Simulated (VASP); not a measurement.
# How long does HSE06 take for SiTe?

The system is a crystal of composition SiTe. A run at the HSE06 level (8 atoms, 2×3×2 k mesh) needed 16 min in VASP, with 1 MPI rank on an Intel Xeon.

Cell: 8 atoms, space group Pnma, edges of 7.366, 3.923 and 5.695 Å, angles of 90°, 20.57 Å³ per atom. Single point with forces and stress, computed with VASP 6.6.1. Settings: plane waves to 400 eV with PAW (Si, Te); a 2×3×2 k mesh; no spin polarisation. HSE06 took 16 min with 1 MPI rank on an Intel Xeon. Result: no gap, pressure 6.9 GPa, largest force 0.193 eV/Å.

The time of HSE06 includes a first step with PBE, which took 16 s.

Another cell: 8 atoms, space group Pnma, edges of 7.305, 3.891 and 5.648 Å, angles of 90°, 20.07 Å³ per atom. Single point with forces, stress and fields on a grid, computed with VASP 6.6.1. Settings: plane waves to 550 eV with PAW (Si, Te); a 4×7×5 k mesh; no spin polarisation. r²SCAN took 7.7 min with 1 MPI rank on an Intel Xeon Platinum 8259CL (Cascade Lake). Result: no gap, pressure 12.8 GPa, largest force 0.139 eV/Å.

The time of r²SCAN includes a first step with PBE, which took 1.9 min.

Each step of the HSE06 run was launched with `mpirun -np 1 vasp_std > vasp.out`.

Each time is the wall time of a single run on a shared host, where other jobs can slow it. The 2×3×2 mesh is coarse, and a denser one would cost more. The results hold for the settings shown, and need not be converged.
